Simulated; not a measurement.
# Timings for K4CdP2: PBE, HSE06 and more

The system is a crystal of composition K4CdP2. A run at the HSE06 level (7 atoms, 4×4×4 k mesh) needed 3.7 min, on 4 threads of an Arm Neoverse V2. Every run below took under five minutes.

Cell: 7 atoms, space group R-3m, edges of 9.608 Å, angles of 34.4°, 36.09 Å³ per atom. Single points with forces and stress, computed with an electronic-structure code. Settings: no spin polarisation.

| Method | Basis | k mesh | Gap (eV) | Pressure (GPa) | Largest force (eV/Å) | Wall time | Hardware | Notes |
| --- | --- | --- | --- | --- | --- | --- | --- | --- |
| PBE | PAW, 420 eV | 6×6×6 | 0.87 | 0.5 | 0.169 | 8.1 s | 4 threads, Arm Neoverse V2 | also bands on a path |
| r²SCAN | PAW, 500 eV | 4×4×4 | 1.17 | 0.0 | 0.002 | 14 s | 2 threads, Arm Neoverse V1 |  |
| HSE06 | PAW, 420 eV | 4×4×4 | 1.47 | 0.2 | 0.048 | 3.7 min | 4 threads, Arm Neoverse V2 | also bands on a path and fields on a grid |
| PBE0 | PAW, 420 eV | 4×4×4 | 2.11 | 0.1 | 0.048 | 3.9 min | 4 threads, Arm Neoverse V2 | also bands on a path and fields on a grid |

No ratio to PBE is drawn for r²SCAN, HSE06 or PBE0, since the runs differ in hardware or settings.

Starting cell: 7 atoms, space group R-3m, edges of 9.678 Å, angles of 34.4°, 36.87 Å³ per atom. Relaxation of cell and atoms, run with an electronic-structure code. Further output: fields on a grid. Settings: plane waves to 500 eV with PAW; a 6×6×6 k mesh; no spin polarisation. r²SCAN took 45 s on 4 threads of an Arm Neoverse V2. Result: relaxed volume 36.09 Å³/atom, gap 1.17 eV.

The HSE06 run was launched with `dft run input.yaml --threads 4 --pin off --max-ram 5529MiB --backend cpu --events-out ev --progress --plain --runs-dir out`.

Each time is the wall time of a single run on a shared host, where other jobs can slow it. The times of the program are those of a development build of December 2026. Gaps are read on the k mesh, which can miss the band edges. The results hold for the settings shown, and need not be converged.
